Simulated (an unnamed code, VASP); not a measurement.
# How long does r²SCAN take for Sr2ReCoO6?

The system is a crystal of composition Sr2ReCoO6. A run at the r²SCAN+U level (10 atoms, 5×5×5 k mesh) finished in 52 s in the unnamed code, on 1 thread of an Arm Neoverse V1.

Cell: 10 atoms, space group I4/m, edges of 5.527, 5.527 and 5.556 Å, angles of 60.2°, 60.2° and 90°, 12.07 Å³ per atom. Single point with forces and stress, computed with the unnamed code. Settings: plane waves to 500 eV with PAW; a 5×5×5 k mesh; no spin polarisation. r²SCAN+U (U = 5.88 eV on Co, 2.55 eV on Re) took 52 s on 1 thread of an Arm Neoverse V1. Result: no gap, pressure 0.0 GPa, largest force 0.872 eV/Å.

The forces show that the atoms are well away from equilibrium.

Another cell: 10 atoms, space group I4/m, edges of 5.532 Å, angles of 120.4°, 120.4° and 89.4°, 11.90 Å³ per atom. Single point with forces and stress, computed with VASP 6.6.1. Settings: plane waves to 600 eV with PAW (Co, O, Re, Sr_sv); a 5×5×5 k mesh; no spin polarisation; PBE+U (U = 4.29 eV on Co) with 1 MPI rank on an Intel Xeon Platinum 8375C (Ice Lake). Result: no gap, pressure 8.1 GPa, largest force 1.957 eV/Å.

The forces show that the atoms are well away from equilibrium.

The r²SCAN+U run was launched with `dft run input.yaml --threads 1 --pin off --max-ram 2560MiB --backend cpu --events-out ev --progress --plain --runs-dir out`.

Each time is the wall time of a single run on a host shared with other jobs, which makes it rough. The times of the unnamed code are those of a development build of December 2026. Results belong to these settings; their convergence is not shown here.
